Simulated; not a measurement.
How long does CCSD(T) take for C2H3ClSi?

C2H3ClSi (SMILES C=C=[SiH]Cl) has 7 atoms, and is taken here as neutral and with spin multiplicity 1. A run at the CCSD(T)/def2-TZVPP level (188 basis functions) needed 14 s, on 2 threads of an AMD EPYC 9R45 (Zen 5).

Neighbour distances include: Si–Cl 2.03 Å, Si–C 1.67 Å, C–C 1.31 Å, Si–H 1.47 Å. Single points, computed with an electronic-structure code. Settings: def2-TZVPP (188 functions). Each one ran with 2 threads of an AMD EPYC 9R45 (Zen 5).

Method     Energy (hartree)  Correlation energy (hartree)  HOMO–LUMO gap (eV)  Wall time  Notes
PBE-D4     −827.27879        –                             –                   0.75 s
r²SCAN-D4  −827.60989        –                             –                   1.4 s
B3LYP-D4   −827.76148        –                             –                   1.0 s
PBE0-D4    −827.34480        –                             5.03                1.1 s
ωB97M-V    −827.63323        –                             –                   2.6 s
CCSD(T)    −826.60141        −0.68838                      –                   14 s       12 frozen orbitals

On like hardware and at like settings, ωB97M-V took about 1.9 times as long as r²SCAN-D4, and CCSD(T) about 10 times.

The CCSD(T) run was launched with:
    dft run in.yaml --threads 2 --pin off --events-out ev --progress --plain --max-ram 4352MiB

Times are wall-clock times, each measured once on a host shared with other jobs, which makes it rough. The times of the program are those of a development build of December 2026. Unless noted, its times include a search for a lower state from other starts. Results belong to these settings; their convergence is not shown here.
